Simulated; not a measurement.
The cost of calculations on YAs

The system is a crystal of composition YAs. A run at the HSE06 level (4 atoms, 6×6×4 k mesh) finished in 5.4 min, on 2 threads of an Intel Xeon at 2.7 GHz. Every run below took under ten minutes.

Cell: 4 atoms, space group P6_3/mmc, edges of 4.919, 4.919 and 5.760 Å, angles of 90°, 90° and 120°, 30.18 Å³ per atom. Single points with forces and stress, run with an electronic-structure code. Settings: a 6×6×4 k mesh; no spin polarisation.

Method  Basis        Gap (eV)  Pressure (GPa)  Wall time  Hardware                          Notes
LDA     PAW, 420 eV  none      −3.5            2.6 s      2 threads, Intel Xeon at 2.7 GHz  also bands on a path
PBE     PAW, 420 eV  none      0.3             2.9 s      2 threads, Arm Neoverse V1        also bands on a path
r²SCAN  PAW, 500 eV  none      0.0             6.4 s      2 threads, Intel Xeon at 2.7 GHz  also bands on a path
HSE06   PAW, 420 eV  0.01      −0.1            5.4 min    2 threads, Intel Xeon at 2.7 GHz  also bands on a path
PBE0    PAW, 420 eV  0.58      0.0             1.8 min    2 threads, Intel Xeon at 2.7 GHz

With matching settings and hardware, HSE06 took about 120 times as long as LDA. No ratio to LDA is drawn for r²SCAN or PBE0, since the runs differ in settings. PBE0 gives a gap of 0.58 eV where PBE gives none.

The starting cell is the same as above. Relaxation of cell and atoms, computed with an electronic-structure code. Settings: plane waves to 420 eV with PAW; a 6×6×4 k mesh; no spin polarisation. HSE06 took 8.8 min on 2 threads of an Intel Xeon at 2.7 GHz. Result: relaxed volume 30.17 Å³/atom, no gap.

Starting cell: 4 atoms, space group P6_3/mmc, edges of 4.933, 4.933 and 5.760 Å, angles of 90°, 90° and 120°, 30.35 Å³ per atom. Relaxations of cell and atoms, computed with an electronic-structure code. Settings: a 6×6×4 k mesh; no spin polarisation. Each one ran with 2 threads of an Intel Xeon at 2.7 GHz.

Method  Basis        Relaxed volume (Å³/atom)  Gap (eV)  Wall time  Notes
PBEsol  PAW, 420 eV  29.25                     none      13 s
r²SCAN  PAW, 500 eV  30.18                     none      38 s       also fields on a grid

No cost ratio is given, since the runs differ in settings.

The HSE06 (single point) run was launched with:
    dft run input.yaml --threads 2 --pin off --max-ram 2211MiB --backend cpu --events-out ev --progress --plain --runs-dir out

Each time is the wall time of a single run on a shared host, where other jobs can slow it. The times of the program are those of a development build of December 2026. Gaps are read on the k mesh, which can miss the band edges. Results belong to these settings; their convergence is not shown here.
